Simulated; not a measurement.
# C5H5FO at 3 levels of theory: results, times and hardware

C5H5FO (SMILES C=C(F)C(=C)C=O) has 12 atoms, and is taken here as neutral and with spin multiplicity 1. A run at the CCSD(T)/def2-SVP level (123 basis functions) took 10 s, on 2 threads of an Intel Xeon 6975P-C (Granite Rapids). Every run below took under a minute.

Neighbour distances: C–F 1.34 Å, C–O 1.20 Å, C–C 1.33 to 1.49 Å, C–H 1.09 to 1.12 Å. Single points, computed with an electronic-structure code. Each run used 2 threads of an Intel Xeon 6975P-C (Granite Rapids).
- MP2 (def2-TZVPP, 287 functions; 7 frozen orbitals): 6.6 s; energy −367.90896 hartree, correlation energy −1.26166 hartree
- CCSD(T) (def2-SVP, 123 functions; 7 frozen orbitals): 10 s; energy −367.31053 hartree, correlation energy −1.09365 hartree

No ratio is drawn from the two times, since the runs differ in settings.

Another geometry was used too. Neighbour distances: C–F 1.36 Å, C–O 1.20 Å, C–C 1.33 to 1.48 Å, C–H 1.07 to 1.10 Å. Single point, computed with an electronic-structure code. Settings: def2-SVP (123 functions); no search from other starts. r²SCAN-D4 took 1.4 s on 2 threads of an Intel Xeon 6975P-C (Granite Rapids). Result: energy −368.07516 hartree, HOMO–LUMO gap 3.38 eV.

The CCSD(T)/def2-SVP run was launched with `dft run input.yaml --threads 2 --pin off --max-ram 5220MiB --events-out events.jsonl --progress --plain --runs-dir runs`.

Each time is the wall time of a single run on a shared host, where other jobs can slow it. The times of the program are those of a development build of December 2026. Unless noted, its times include a search for a lower state from other starts. Results belong to these settings; their convergence is not shown here.
